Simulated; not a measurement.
How long does CCSD(T) take for C2H7FSSn?

C2H7FSSn (SMILES C[S][SnH]([CH3])[F]) has 12 atoms, and is taken here as neutral and with spin multiplicity 1. A run at the CCSD(T)/def2-TZVPP level (283 basis functions) needed 13 s, on one NVIDIA H100 GPU and 2 threads of an AMD EPYC 7R13 (Zen 3).

Neighbour distances include: Sn–S 2.38 Å, Sn–F 1.93 Å, Sn–C 2.12 Å, C–S 1.82 Å. Single points, computed with an electronic-structure code. Settings: core potential. Hardware for each run: one NVIDIA H100 GPU and 2 threads of an AMD EPYC 7R13 (Zen 3).

Method      Basis                       Energy (hartree)  Correlation energy (hartree)  HOMO–LUMO gap (eV)  Dipole (D)  Wall time  Notes
BLYP-D4     def2-TZVPP (283 functions)  −792.81039        –                             4.26                –           7.5 s
revPBE-D4   def2-TZVPP (283 functions)  −792.84599        –                             4.42                –           6.5 s
B97M-V      def2-TZVPP (283 functions)  −792.77518        –                             4.97                –           7.0 s
r²SCAN-D4   def2-TZVPP (283 functions)  −792.87181        –                             4.93                2.96        6.0 s      also forces
HSE06-D4    def2-TZVPP (283 functions)  −792.56646        –                             5.76                –           8.0 s
PBE0-D4     def2-TZVPP (283 functions)  −792.58534        –                             6.53                –           4.7 s
r²SCANh-D4  def2-TZVPP (283 functions)  −792.84985        –                             5.71                –           5.5 s
PBE-QIDH    def2-TZVPP (283 functions)  −792.27508        –                             –                   –           6.5 s      12 frozen orbitals
MP2         def2-QZVPP (533 functions)  −791.68685        −1.38948                      –                   –           8.0 s      12 frozen orbitals
RPA@PBE     def2-TZVPP (283 functions)  −791.95495        −1.75121                      –                   –           4.1 s      12 frozen orbitals
CCSD(T)     def2-TZVPP (283 functions)  −791.46582        −1.19114                      –                   –           13 s       12 frozen orbitals

No ratio to BLYP-D4/def2-TZVPP is drawn for the higher levels, because of different settings or a GPU on a shared host.

The CCSD(T)/def2-TZVPP run was launched with:
    dft run in.yaml --threads 2 --pin off --events-out ev --progress --plain --max-ram 32768MiB --backend cuda --devices 0, --max-vram 18GiB

Each time is the wall time of a single run on a shared host, where other jobs can slow it. Other jobs may have used the GPU too. The program was a development build of December 2026, and later builds may differ in speed. Unless noted, its times include a search for a lower state from other starts. The results hold for the settings shown, and need not be converged.
